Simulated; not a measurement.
# C3H5: results and run times by method

C3H5 has 8 atoms, and is taken here with a charge of +1 and with spin multiplicity 3, which need not be its ground state. A run at the MP2/def2-QZVPP level (318 basis functions) needed 6.3 s, on 4 threads of a virtual AMD Turin (Zen 5). Every run below took under a minute.

Neighbour distances: C–C 1.41 Å, C–H 1.08 to 1.10 Å. Single points, run with an electronic-structure code. Settings: unrestricted. Each one ran with 4 threads of a virtual AMD Turin (Zen 5).

| Method | Basis | Energy (hartree) | Correlation energy (hartree) | Wall time | Notes |
| --- | --- | --- | --- | --- | --- |
| LDA | def2-TZVPP | −115.78555 | – | 0.96 s |  |
| PBE-D4 | def2-TZVPP | −116.76137 | – | 1.4 s |  |
| r²SCAN-D4 | def2-TZVPP | −116.85710 | – | 2.1 s |  |
| B3LYP-D4 | def2-TZVPP | −116.93657 | – | 1.6 s |  |
| PBE0-D4 | def2-SVP (67 functions) | −116.65011 | – | 0.84 s |  |
| ωB97M-V | def2-TZVPP | −116.85330 | – | 4.3 s |  |
| B2PLYP | def2-TZVPP | −116.80743 | – | 2.8 s | 3 frozen orbitals |
| MP2 | def2-QZVPP (318 functions) | −116.62090 | −0.43725 | 6.3 s | 3 frozen orbitals |
| CCSD(T) | def2-TZVPP | −116.64776 | −0.46944 | 26 s | 3 frozen orbitals |

No ratio to PBE-D4/def2-TZVPP is drawn for the higher levels, because of different settings or searches for a lower state.

The MP2/def2-QZVPP run was launched with `dft run input.yaml --threads 4 --pin off --max-ram 10240MiB --backend cpu --events-out ev --progress --plain --runs-dir out`.

Times are wall-clock times, each measured once on a host shared with other jobs, which makes it rough. The program was a development build of December 2026, and later builds may differ in speed. Unless noted, its times include a search for a lower state from other starts. The results hold for the settings shown, and need not be converged.
